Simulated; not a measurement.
# What PBE and MP2 cost for As2Te4

As2Te4 has 6 atoms, and is taken here as neutral and with spin multiplicity 5, which need not be its ground state. A run at the MP2/def2-TZVP level (296 basis functions) finished in 43 s, on 4 threads of an AMD EPYC 7B13 (Zen 3), building on an earlier run. Every run below took under a minute.

Neighbour distances: Te–Te 2.65 to 3.21 Å, As–Te 2.49 Å, As–As 2.41 Å. Single points, run with an electronic-structure code. Settings: unrestricted; no search from other starts. Each run used 4 threads of an AMD EPYC 7B13 (Zen 3).

| Method | Basis | Energy (hartree) | Correlation energy (hartree) | Wall time | Notes |
| --- | --- | --- | --- | --- | --- |
| LDA | def2-TZVP (296 functions) | −5535.87400 | – | 4.6 s | core potential; started from an earlier run |
| PBE-D4 | def2-TZVP (296 functions) | −5543.29621 | – | 8.5 s | core potential; started from an earlier run |
| r²SCAN-D4 | def2-TZVP (296 functions) | −5544.36164 | – | 20 s | core potential; started from an earlier run |
| HF | STO-3G (144 functions) | −30607.19091 | – | 15 s |  |
| PBE0-D4 | def2-TZVP (296 functions) | −5543.45919 | – | 27 s | core potential; started from an earlier run |
| MP2 | def2-TZVP (296 functions) | −5538.75540 | −2.28121 | 43 s | 34 frozen orbitals; core potential; started from an earlier run |

No ratio to PBE-D4/def2-TZVP is drawn for r²SCAN-D4/def2-TZVP, PBE0-D4/def2-TZVP or MP2/def2-TZVP, because of a start from an earlier run. ⟨S²⟩ of the unrestricted determinant reaches 6.45, against 6.00 for a pure spin state.

The MP2/def2-TZVP run was launched with `dft run in.yaml --threads 4 --pin off --events-out ev --progress --plain --max-ram 6963MiB`.

Each time is the wall time of a single run on a host shared with other jobs, which makes it rough. The program was a development build of December 2026, and later builds may differ in speed. Results belong to these settings; their convergence is not shown here.
